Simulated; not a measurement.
How long does CCSD(T) take for SnGeH2O?

SnGeH2O has 5 atoms, and is taken here as neutral and with spin multiplicity 1. A run at the CCSD(T)/def2-TZVPP level (157 basis functions) took 56 s, on 2 threads of an Arm Neoverse V1. Every run below took under a minute.

Neighbour distances include: Sn–Ge 2.93 Å, Sn–O 2.17 Å, Ge–O 1.72 Å, Sn–H 1.79 to 2.03 Å. Single points, computed with an electronic-structure code. Settings: core potential. Hardware for each run: 2 threads of an Arm Neoverse V1.

Method   Basis                       Energy (hartree)  Correlation energy (hartree)  HOMO–LUMO gap (eV)  Dipole (D)  Wall time  Notes
PBE0     def2-TZVPD (168 functions)  −2367.43785       –                             4.16                1.60        5.1 s      also forces
CCSD(T)  def2-TZVPP (157 functions)  −2365.60373       −0.82585                      –                   –           56 s       14 frozen orbitals

No ratio is drawn from the two times, since the runs differ in settings.

The CCSD(T)/def2-TZVPP run was launched with:
    dft run input.yaml --threads 2 --pin off --max-ram 4350MiB --events-out events.jsonl --progress --plain --runs-dir runs

Each time is the wall time of a single run on a shared host, where other jobs can slow it. The times of the program are those of a development build of December 2026. Unless noted, its times include a search for a lower state from other starts. Results belong to these settings; their convergence is not shown here.
